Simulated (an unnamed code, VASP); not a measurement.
# How long does r²SCAN take for Mg3Tl?

The system is a crystal of composition Mg3Tl. A run at the r²SCAN level (4 atoms, 8×8×8 k mesh) needed 2.2 min in VASP, with 1 MPI rank on an Intel Xeon Platinum 8375C (Ice Lake).

Starting cell: 4 atoms, space group Pm-3m, edges of 4.473 Å, angles of 90°, 22.38 Å³ per atom. Relaxation of cell and atoms, run with the unnamed code. Settings: plane waves to 420 eV with PAW; a 10×10×10 k mesh; no spin polarisation; PBE. Result: relaxed volume 23.31 Å³/atom, no gap.

Another cell: 4 atoms, space group Pm-3m, edges of 4.377 Å, angles of 90°, 20.97 Å³ per atom. Single point, run with VASP 6.6.1. Settings: plane waves to 660 eV with PAW (Mg, Tl_d); an 8×8×8 k mesh; no spin polarisation. r²SCAN took 2.2 min with 1 MPI rank on an Intel Xeon Platinum 8375C (Ice Lake). Result: no gap, pressure 3.1 GPa.

The time of r²SCAN includes a first step with PBE, which took 33 s.

Each step of the r²SCAN run was launched with `mpirun -np 1 vasp_std > vasp.out`.

Times are wall-clock times, each measured once on a host shared with other jobs, which makes it rough. The results hold for the settings shown, and need not be converged.
